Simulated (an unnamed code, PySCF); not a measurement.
# What PBE and CCSD(T) cost for BHF

BHF has 3 atoms, and is taken here with a charge of +1 and with spin multiplicity 1. A run at the CCSD(T)/def2-QZVPP level (144 basis functions) needed 7.5 s in the unnamed code, on 1 thread of an Arm Neoverse V2.

Neighbour distances: B–F 1.30 Å, B–H 1.21 Å. Single points, computed with the unnamed code.

| Method | Basis | Energy (hartree) | Correlation energy (hartree) | HOMO–LUMO gap (eV) | Wall time | Hardware | Notes |
| --- | --- | --- | --- | --- | --- | --- | --- |
| LDA | cc-pVDZ (33 functions) | −123.97635 | – | – | 0.18 s | 1 thread, Arm Neoverse V1 |  |
| PBE | cc-pVDZ (33 functions) | −124.77560 | – | 6.06 | 0.30 s | 1 thread, Arm Neoverse V1 |  |
| r²SCAN | cc-pVDZ (33 functions) | −124.85080 | – | – | 0.75 s | 1 thread, Arm Neoverse V1 |  |
| HF | cc-pVDZ (33 functions) | −124.35105 | – | – | 0.15 s | 1 thread, Arm Neoverse V1 | unrestricted |
| B3LYP | cc-pVDZ (33 functions) | −124.91549 | – | – | 0.36 s | 1 thread, Arm Neoverse V1 |  |
| PBE0 | cc-pVDZ (33 functions) | −124.77691 | – | 8.86 | 0.33 s | 1 thread, Arm Neoverse V1 |  |
| ωB97M-V | cc-pVDZ (33 functions) | −124.87861 | – | 13.58 | 1.2 s | 1 thread, Arm Neoverse V1 |  |
| B2PLYP | cc-pVDZ (33 functions) | −124.81638 | – | – | 0.51 s | 1 thread, Arm Neoverse V1 | 2 frozen orbitals |
| MP2 | cc-pVDZ (33 functions) | −124.60905 | −0.25800 | – | 0.94 s | 1 thread, Arm Neoverse V1 | 2 frozen orbitals; unrestricted; also forces |
| RPA@PBE | cc-pVDZ (33 functions) | −124.73829 | −0.40852 | – | 0.54 s | 1 thread, Arm Neoverse V1 | 2 frozen orbitals |
| SC-NEVPT2(2,3) | cc-pVDZ (33 functions) | −124.60758 | – | – | 0.27 s | 1 thread, Arm Neoverse V1 | frozen core |
| CCSD(T) | cc-pVDZ (33 functions) | −124.62639 | −0.27534 | – | 0.27 s | 1 thread, Arm Neoverse V1 | 2 frozen orbitals |
| CCSD(T) | def2-QZVPP (144 functions) | −124.78354 | −0.37220 | – | 7.5 s | 1 thread, Arm Neoverse V2 | 2 frozen orbitals |
| BCCD(T) | cc-pVDZ (33 functions) | −124.62663 | −0.27558 | – | 0.33 s | 1 thread, Arm Neoverse V1 | 2 frozen orbitals |
| CCSDT(Q) | cc-pVDZ (33 functions) | −124.62760 | −0.27655 | – | 2.7 s | 1 thread, Arm Neoverse V1 | 2 frozen orbitals |

With matching settings and hardware, CCSDT(Q)/cc-pVDZ took about 2.2 times as long as ωB97M-V/cc-pVDZ. No ratio to ωB97M-V/cc-pVDZ is drawn for the other higher levels, because of different hardware or settings or a very short run. CCSDT(Q)/cc-pVDZ lies 1.21 millihartree below CCSD(T)/cc-pVDZ.

Another geometry was used too. Neighbour distances: B–F 1.21 Å, B–H 1.18 Å. NMR calculations, computed with PySCF 2.14.0 (with in-house routines). Settings: pcSseg-2 (86 functions); density fitting. Each one ran with 1 thread of an Arm Neoverse N1.

| Method | Mean H shielding (ppm) | HOMO–LUMO gap (eV) |
| --- | --- | --- |
| KT3 | 25.47 | 10.27 |
| B97-2 | 25.37 | 12.53 |

The CCSD(T)/def2-QZVPP run was launched with `dft run in.yaml --threads 1 --pin off --events-out ev --progress --plain --max-ram 2393MiB`.

Times are wall-clock times, each measured once on a host shared with other jobs, which makes it rough. The unnamed code was a development build of December 2026, and later builds may differ in speed. Unless noted, its times include a search for a lower state from other starts. Results belong to these settings; their convergence is not shown here.
